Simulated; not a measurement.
# What MP2 and CCSD(T) cost for C4H6AlF

C4H6AlF has 12 atoms, and is taken here as neutral and with spin multiplicity 1. A run at the CCSD(T)/def2-SVP level (118 basis functions) finished in 11 s, on 2 threads of an Intel Xeon Platinum 8488C (Sapphire Rapids).

Neighbour distances include: Al–C 1.96 to 1.97 Å, C–F 1.35 Å, C–C 1.31 Å, Al–H 1.59 Å. Single points, run with an electronic-structure code. Each run used 2 threads of an Intel Xeon Platinum 8488C (Sapphire Rapids).
- MP2 (def2-TZVPP, 281 functions; 10 frozen orbitals): 13 s; energy −497.32454 hartree, correlation energy −0.96552 hartree
- CCSD(T) (def2-SVP, 118 functions; 10 frozen orbitals): 11 s; energy −496.82803 hartree, correlation energy −0.85228 hartree

No ratio is drawn from the two times, since the runs differ in settings.

The CCSD(T)/def2-SVP run was launched with `dft run input.yaml --threads 2 --pin off --max-ram 5220MiB --events-out events.jsonl --progress --plain --runs-dir runs`.

Times are wall-clock times, each measured once on a host shared with other jobs, which makes it rough. The program was a development build of December 2026, and later builds may differ in speed. Unless noted, its times include a search for a lower state from other starts. Results belong to these settings; their convergence is not shown here.
